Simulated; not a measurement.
# C2HNO: results and run times by method

C2HNO has 5 atoms, and is taken here with a charge of +1 and with spin multiplicity 2. A run at the CCSD(T)/def2-TZVPP level (138 basis functions) needed 54 s, on 2 threads of an Arm Neoverse V1. Every run below took under a minute.

Neighbour distances: C–O 1.16 Å, C–N 1.25 Å, C–C 1.36 Å, N–H 1.02 Å. Single points, computed with an electronic-structure code. Settings: unrestricted. Each one ran with 2 threads of an Arm Neoverse V1.

| Method | Basis | Energy (hartree) | Correlation energy (hartree) | Wall time | Notes |
| --- | --- | --- | --- | --- | --- |
| PBE-D4 | def2-TZVPP (138 functions) | −206.22081 | – | 1.9 s |  |
| r²SCAN-D4 | def2-TZVPP (138 functions) | −206.33262 | – | 4.1 s |  |
| B3LYP-D4 | def2-TZVPP (138 functions) | −206.44046 | – | 2.2 s |  |
| PBE0-D4 | def2-TZVPP (138 functions) | −206.20015 | – | 2.2 s |  |
| ωB97M-V | def2-TZVPP (138 functions) | −206.37308 | – | 8.0 s |  |
| B2PLYP | def2-TZVPP (138 functions) | −206.28993 | – | 6.0 s | 4 frozen orbitals |
| MP2 | def2-QZVPP (258 functions) | −206.00817 | −0.69566 | 24 s | 4 frozen orbitals |
| CCSD(T) | def2-TZVPP (138 functions) | −206.03458 | −0.73056 | 54 s | 4 frozen orbitals |

No ratio to PBE-D4/def2-TZVPP is drawn for the higher levels, because of different settings or searches for a lower state. ⟨S²⟩ of the unrestricted determinant reaches 1.24, against 0.75 for a pure spin state. The T1 diagnostic reaches 0.066, so coupled cluster is less dependable here than usual.

The CCSD(T)/def2-TZVPP run was launched with `dft run in.yaml --threads 2 --pin off --events-out ev --progress --plain --max-ram 4352MiB`.

Times are wall-clock times, each measured once on a host shared with other jobs, which makes it rough. The program was a development build of December 2026, and later builds may differ in speed. Unless noted, its times include a search for a lower state from other starts. The results hold for the settings shown, and need not be converged.
